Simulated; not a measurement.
Timings for CH4B2O: PBE, MP2 and more

CH4B2O has 8 atoms, and is taken here with a charge of +1 and with spin multiplicity 2. A run at the MP2/def2-QZVPP level (348 basis functions) finished in 34 s, on 2 threads of an Arm Neoverse V1. Every run below took under a minute.

Neighbour distances include: C–O 1.47 Å, B–O 1.34 Å, B–C 1.53 Å, B–B 1.64 Å. Single points, computed with an electronic-structure code. Settings: unrestricted. Each run used 2 threads of an Arm Neoverse V1.

Method     Basis                       Energy (hartree)  Correlation energy (hartree)  Wall time  Notes
PBE-D4     def2-TZVPP (180 functions)  −164.86069        –                             6.0 s
r²SCAN-D4  def2-TZVPP (180 functions)  −164.98013        –                             10 s
B3LYP-D4   def2-TZVPP (180 functions)  −165.09115        –                             5.5 s
PBE0-D4    def2-TZVPP (180 functions)  −164.87153        –                             4.8 s
ωB97M-V    def2-TZVPP (180 functions)  −164.99919        –                             19 s
B2PLYP     def2-TZVPP (180 functions)  −164.93323        –                             13 s       4 frozen orbitals
MP2        def2-TZVPP (180 functions)  −164.64947        −0.54527                      5.0 s      4 frozen orbitals
MP2        def2-QZVPP (348 functions)  −164.69590        −0.58394                      34 s       4 frozen orbitals

No ratio to PBE-D4/def2-TZVPP is drawn for the higher levels, because of different settings or searches for a lower state.

The MP2/def2-QZVPP run was launched with:
    dft run in.yaml --threads 2 --pin off --events-out ev --progress --plain --max-ram 4352MiB

Each time is the wall time of a single run on a shared host, where other jobs can slow it. The program was a development build of December 2026, and later builds may differ in speed. Unless noted, its times include a search for a lower state from other starts. Results belong to these settings; their convergence is not shown here.
